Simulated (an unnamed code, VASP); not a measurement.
# What r²SCAN cost for LaCuH4

The system is a crystal of composition LaCuH4. A relaxation of cell and atoms at the r²SCAN+rVV10 level (6 atoms, 8×8×8 k mesh) finished in 2.3 h in VASP, with 1 MPI rank on an Intel Xeon (Emerald Rapids).

Starting cell: 6 atoms, space group I-42m, edges of 4.550 Å, angles of 92.2°, 118.7° and 118.7°, 11.31 Å³ per atom. Relaxation of cell and atoms, run with VASP 6.6.1. Settings: plane waves to 660 eV with PAW (Cu, H, La); an 8×8×8 k mesh; no spin polarisation. r²SCAN+rVV10 took 2.3 h with 1 MPI rank on an Intel Xeon (Emerald Rapids). Result: relaxed volume 11.64 Å³/atom, gap 1.58 eV.

The time of r²SCAN+rVV10 includes a first relaxation with PBE, which took 56 min.

Starting cell: 6 atoms, space group I222, edges of 5.147 Å, angles of 128.6°, 122.7° and 80.5°, 14.41 Å³ per atom. Relaxation of cell and atoms, run with the unnamed code. Settings: plane waves to 420 eV with PAW; a 6×6×6 k mesh; no spin polarisation; PBEsol. Result: relaxed volume 11.31 Å³/atom, gap 1.28 eV.

Each step of the r²SCAN+rVV10 run was launched with `mpirun -np 1 vasp_std > vasp.out`.

Times are wall-clock times, each measured once on a host shared with other jobs, which makes it rough. Gaps are read on the k mesh, which can miss the band edges. Results belong to these settings; their convergence is not shown here.
